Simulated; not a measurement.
# GaPH6O3 at 2 levels of theory: results, times and hardware

GaPH6O3 (SMILES [OH][GaH-]([OH])[O][PH3+]) has 11 atoms, and is taken here as neutral and with spin multiplicity 1. A run at the r²SCAN-D4/def2-SVP level (122 basis functions) needed 2.4 s, on 2 threads of an Arm Neoverse V2.

Neighbour distances include: Ga–O 1.73 to 2.07 Å, P–O 1.49 Å, Ga–H 1.50 Å, P–H 1.37 to 1.40 Å. Single points, computed with an electronic-structure code. Each run used 2 threads of an Arm Neoverse V2.
- r²SCAN-D4 (def2-SVP, 122 functions; no search from other starts): 2.4 s; energy −2494.86817 hartree, HOMO–LUMO gap 6.42 eV
- HF (STO-3G, 48 functions): 0.26 s; energy −2462.73759 hartree

No cost ratio is given, since the runs differ in settings.

The r²SCAN-D4/def2-SVP run was launched with `dft run input.yaml --threads 2 --pin off --max-ram 5220MiB --events-out events.jsonl --progress --plain --runs-dir runs`.

Times are wall-clock times, each measured once on a host shared with other jobs, which makes it rough. The times of the program are those of a development build of December 2026. Unless noted, its times include a search for a lower state from other starts. The results hold for the settings shown, and need not be converged.
